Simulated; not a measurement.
# How long does CCSD(T) take for CH9NSi3?

CH9NSi3 has 14 atoms, and is taken here as neutral and with spin multiplicity 1. A run at the CCSD(T)/def2-TZVPP level (314 basis functions) took 16 min, on 4 threads of an Arm Neoverse V1.

Neighbour distances include: Si–Si 2.56 Å, Si–N 1.73 Å, Si–C 1.86 to 1.89 Å, Si–H 1.49 Å. Single points, run with an electronic-structure code. Hardware for each run: 4 threads of an Arm Neoverse V1.

| Method | Basis | Energy (hartree) | Correlation energy (hartree) | HOMO–LUMO gap (eV) | Dipole (D) | Wall time | Notes |
| --- | --- | --- | --- | --- | --- | --- | --- |
| PBE-D4 | def2-TZVPP (314 functions) | −966.29299 | – | 4.96 | 1.30 | 4.4 s | also forces |
| r²SCAN-D4 | def2-TZVPP (314 functions) | −966.73666 | – | 5.61 | 1.32 | 8.5 s | also forces |
| PBE0-D4 | def2-TZVPP (314 functions) | −966.39759 | – | 7.10 | – | 6.0 s |  |
| ωB97M-V | def2-TZVPP (314 functions) | −966.75385 | – | 10.97 | 1.32 | 22 s | also forces |
| ωB97X-V | def2-TZVPP (314 functions) | −966.70874 | – | 11.43 | – | 15 s |  |
| B2PLYP | def2-TZVPP (314 functions) | −966.42044 | – | – | – | 10 s | 17 frozen orbitals |
| MP2 | def2-QZVPP (594 functions) | −965.32279 | −0.80501 | – | – | 47 s | 17 frozen orbitals |
| CCSD(T) | def2-TZVPP (314 functions) | −965.33302 | −0.84741 | – | – | 16 min | 17 frozen orbitals |

At the same numerical settings on the same kind of machine, r²SCAN-D4/def2-TZVPP took about 2.0 times as long as PBE-D4/def2-TZVPP, and ωB97M-V/def2-TZVPP about 4.9 times. No ratio to PBE-D4/def2-TZVPP is drawn for the other higher levels, since the runs differ in settings.

The CCSD(T)/def2-TZVPP run was launched with `dft run in.yaml --threads 4 --pin off --events-out ev --progress --plain --max-ram 10444MiB`.

Each time is the wall time of a single run on a host shared with other jobs, which makes it rough. The times of the program are those of a development build of December 2026. Unless noted, its times include a search for a lower state from other starts. The results hold for the settings shown, and need not be converged.
